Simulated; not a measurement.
# BSiH2F at 15 levels of theory: results, times and hardware

BSiH2F has 5 atoms, and is taken here with a charge of −1 and with spin multiplicity 2. A run at the full CI/STO-3G level (21 basis functions) took 1.9 min, on 1 thread of an Arm Neoverse V1.

Neighbour distances: Si–F 1.65 Å, B–Si 1.88 Å, B–H 1.17 Å. Single points, computed with an electronic-structure code. Settings: STO-3G (21 functions); unrestricted. Each run used 1 thread of an Arm Neoverse V1.

| Method | Energy (hartree) | Correlation energy (hartree) | Wall time | Notes |
| --- | --- | --- | --- | --- |
| PBE | −409.73641 | – | 2.9 s |  |
| revPBE | −409.94434 | – | 2.9 s |  |
| r²SCAN | −409.97633 | – | 8.1 s |  |
| HF | −408.92183 | – | 0.30 s |  |
| B3LYP | −410.04172 | – | 3.3 s |  |
| HSE06 | −409.79408 | – | 4.5 s |  |
| ωB97M-V | −410.05316 | – | 35 s |  |
| B2PLYP | −409.72600 | – | 3.3 s | 7 frozen orbitals |
| MP2 | −408.99827 | −0.07644 | 0.28 s | 7 frozen orbitals |
| RPA@PBE | −409.09672 | −0.20469 | 5.7 s | 7 frozen orbitals |
| CCSD(T) | −409.02737 | −0.10553 | 0.46 s | 7 frozen orbitals |
| CCSDT | −409.02807 | −0.10624 | 2.0 s | 7 frozen orbitals |
| CCSDT(Q) | −409.02832 | −0.10648 | 2.5 s | 7 frozen orbitals |
| CCSDTQ | −409.02824 | −0.10641 | 2.0 min | 7 frozen orbitals |
| full CI | −409.02822 | – | 1.9 min | 7 frozen orbitals |

No ratio to PBE is drawn for the higher levels, because of different settings or searches for a lower state. CCSDTQ lies 0.87 millihartree below CCSD(T).

The full CI run was launched with `dft run in.yaml --threads 1 --pin off --max-ram 2610MiB --events-out events.jsonl --progress --plain --runs-dir runs`.

Times are wall-clock times, each measured once on a host shared with other jobs, which makes it rough. The program was a development build of December 2026, and later builds may differ in speed. Unless noted, its times include a search for a lower state from other starts. Results belong to these settings; their convergence is not shown here.
